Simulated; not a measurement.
# Timings for C3H8Sn: LDA, CCSD(T) and more

C3H8Sn (SMILES C=[C](C)[SnH3]) has 12 atoms, and is taken here as neutral and with spin multiplicity 1. A run at the CCSD(T)/def2-TZVPP level (255 basis functions) finished in 2.1 min, on 4 threads of an Intel Xeon Platinum 8259CL (Cascade Lake).

Neighbour distances: Sn–C 2.14 Å, C–C 1.33 to 1.50 Å, Sn–H 1.71 Å, C–H 1.09 Å. Single points, run with an electronic-structure code. Settings: core potential. Hardware for each run: 4 threads of an Intel Xeon Platinum 8259CL (Cascade Lake).

| Method | Basis | Energy (hartree) | Correlation energy (hartree) | HOMO–LUMO gap (eV) | Dipole (D) | Wall time | Notes |
| --- | --- | --- | --- | --- | --- | --- | --- |
| LDA | def2-TZVPP (255 functions) | −331.93624 | – | 5.32 | – | 1.4 s |  |
| revPBE-D4 | def2-TZVPP (255 functions) | −333.45744 | – | 5.41 | – | 2.1 s |  |
| B97M-V | def2-TZVPP (255 functions) | −333.43312 | – | 5.87 | – | 7.0 s |  |
| r²SCAN-D4 | def2-TZVPP (255 functions) | −333.42691 | – | 5.80 | 0.80 | 4.4 s | also forces |
| HSE06-D4 | def2-TZVPP (255 functions) | −333.27294 | – | 6.71 | – | 3.2 s |  |
| PBE0-D4 | def2-TZVPP (255 functions) | −333.28308 | – | 7.49 | – | 2.9 s |  |
| r²SCAN0-D4 | def2-TZVPP (255 functions) | −333.38887 | – | 7.75 | – | 4.3 s |  |
| PBE-QIDH | def2-TZVPP (255 functions) | −333.06326 | – | – | – | 6.0 s | 7 frozen orbitals |
| MP2 | def2-QZVPP (493 functions) | −332.69762 | −1.08721 | – | – | 23 s | 7 frozen orbitals |
| RPA@PBE | def2-TZVPP (255 functions) | −332.91349 | −1.36117 | – | – | 6.0 s | 7 frozen orbitals |
| CCSD(T) | def2-TZVPP (255 functions) | −332.51800 | −0.91480 | – | – | 2.1 min | 7 frozen orbitals |

With matching settings and hardware, PBE-QIDH/def2-TZVPP took about 4.3 times as long as LDA/def2-TZVPP, RPA@PBE/def2-TZVPP about 4.3 times and CCSD(T)/def2-TZVPP about 90 times. No ratio to LDA/def2-TZVPP is drawn for r²SCAN-D4/def2-TZVPP or MP2/def2-QZVPP, since the runs differ in settings.

The CCSD(T)/def2-TZVPP run was launched with `dft run in.yaml --threads 4 --pin off --events-out ev --progress --plain --max-ram 10444MiB`.

Each time is the wall time of a single run on a shared host, where other jobs can slow it. The times of the program are those of a development build of December 2026. Unless noted, its times include a search for a lower state from other starts. Results belong to these settings; their convergence is not shown here.
